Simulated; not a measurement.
# How long does r²SCAN take for AlSiNH8O?

AlSiNH8O has 12 atoms, and is taken here as neutral and with spin multiplicity 1. A geometry optimisation at the r²SCAN-D4/def2-SVP level (104 basis functions) needed 33 s, on 4 threads of an Arm Neoverse V2. Every run below took under a minute.

Neighbour distances at the start include: Si–O 1.68 Å, Al–O 1.71 Å, Si–H 1.49 to 1.51 Å, Al–H 1.58 to 1.59 Å. No bond of normal length joins AlSiH5O and NH3, which come within 2.21 Å. Geometry optimisation, run with an electronic-structure code. Settings: def2-SVP (104 functions). r²SCAN-D4 took 33 s on 4 threads of an Arm Neoverse V2. Result: energy −666.37767 hartree, dipole 2.42 D.

Neighbour distances at the start include: Si–O 1.66 Å, Al–O 1.77 Å, Si–H 1.51 Å, Al–H 1.59 Å. No bond of normal length joins AlSiH5O and NH3, which come within 2.22 Å. Geometry optimisation, run with an electronic-structure code. Settings: def2-SVP (104 functions). PBE-D4 took 57 s on 2 threads of an Arm Neoverse V1. Result: energy −666.09772 hartree, dipole 5.60 D.

The r²SCAN-D4 run was launched with `dft run input.yaml --threads 4 --pin off --max-ram 5120MiB --backend cpu --events-out ev --progress --plain --runs-dir out`.

Each time is the wall time of a single run on a host shared with other jobs, which makes it rough. The program was a development build of December 2026, and later builds may differ in speed. Unless noted, its times include a search for a lower state from other starts. Results belong to these settings; their convergence is not shown here.
